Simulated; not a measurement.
# CH5AlSe2: results and run times by method

CH5AlSe2 (SMILES [CH2]1[AlH2-][SeH+][Se]1) has 9 atoms, and is taken here as neutral and with spin multiplicity 1. A run at the r²SCAN-D4/def2-SVP level (121 basis functions) finished in 3.0 s, on 2 threads of an Intel Xeon Platinum 8488C (Sapphire Rapids).

Neighbour distances include: Se–Se 2.29 Å, Al–Se 2.68 Å, C–Se 2.00 Å, Al–C 2.02 Å. Single points, computed with an electronic-structure code. Hardware for each run: 2 threads of an Intel Xeon Platinum 8488C (Sapphire Rapids).
- r²SCAN-D4 (def2-SVP, 121 functions; no search from other starts): 3.0 s; energy −5085.89859 hartree
- HF (STO-3G, 55 functions): 0.75 s; energy −5026.47063 hartree

No cost ratio is given, since the runs differ in settings.

The r²SCAN-D4/def2-SVP run was launched with `dft run input.yaml --threads 2 --pin off --max-ram 4350MiB --events-out events.jsonl --progress --plain --runs-dir runs`.

Each time is the wall time of a single run on a shared host, where other jobs can slow it. The times of the program are those of a development build of December 2026. Unless noted, its times include a search for a lower state from other starts. Results belong to these settings; their convergence is not shown here.
